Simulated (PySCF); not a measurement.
Timings for C3H4F2Si: PBE, B3LYP and more

C3H4F2Si (SMILES FCC#C[SiH2]F) has 10 atoms, and is taken here as neutral and with spin multiplicity 1. An NMR calculation at the B3LYP/pcSseg-2 level (279 basis functions) finished in 18 s in PySCF, on 1 thread of an AMD EPYC 9R45 (Zen 5). Every run below took under a minute.

Neighbour distances include: Si–F 1.62 Å, Si–C 1.83 Å, C–F 1.37 Å, C–C 1.22 to 1.46 Å. NMR calculations, computed with PySCF 2.14.0 (with in-house routines). Settings: pcSseg-2 (279 functions); density fitting. Hardware for each run: 1 thread of an AMD EPYC 9R45 (Zen 5).

Method     Mean C shielding (ppm)  Mean H shielding (ppm)  HOMO–LUMO gap (eV)  Wall time
BLYP       81.5                    26.10                   4.87                25 s
PBE        84.8                    25.85                   4.85                25 s
B3LYP      85.8                    26.29                   6.59                18 s
BHandHLYP  91.7                    26.56                   9.12                18 s
PBE0       90.1                    26.15                   7.02                18 s

At the same numerical settings on the same kind of machine, PBE0 took about 0.71 times as long as PBE. A ratio under one can come from fewer iterations or a quieter host.

Times are wall-clock times, each measured once on a host shared with other jobs, which makes it rough. The results hold for the settings shown, and need not be converged.
